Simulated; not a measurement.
# How long does r²SCAN take for AlPH3F2?

AlPH3F2 has 7 atoms, and is taken here with a charge of −1 and with spin multiplicity 1. A run at the r²SCAN-D4/def2-SVPD level (118 basis functions) finished in 2.0 s, on 2 threads of an Intel Xeon Platinum 8259CL (Cascade Lake).

Neighbour distances: Al–P 2.59 Å, P–F 1.72 Å, Al–F 1.72 Å, P–H 1.41 Å. No bond of normal length joins AlPHF2, H and H, which come within 0.82 Å. Single points, run with an electronic-structure code. Hardware for each run: 2 threads of an Intel Xeon Platinum 8259CL (Cascade Lake).
- r²SCAN-D4 (def2-SVPD, 118 functions; no search from other starts): 2.0 s; energy −784.88849 hartree, HOMO–LUMO gap 2.19 eV
- HF (STO-3G, 31 functions): 0.16 s; energy −773.46726 hartree

No cost ratio is given, since the runs differ in settings. The highest filled level lies above zero in at least one run, where the extra charge is then held only by the finite basis.

The r²SCAN-D4/def2-SVPD run was launched with `dft run input.yaml --threads 2 --pin off --max-ram 4350MiB --events-out events.jsonl --progress --plain --runs-dir runs`.

Each time is the wall time of a single run on a shared host, where other jobs can slow it. The program was a development build of December 2026, and later builds may differ in speed. Unless noted, its times include a search for a lower state from other starts. The results hold for the settings shown, and need not be converged.
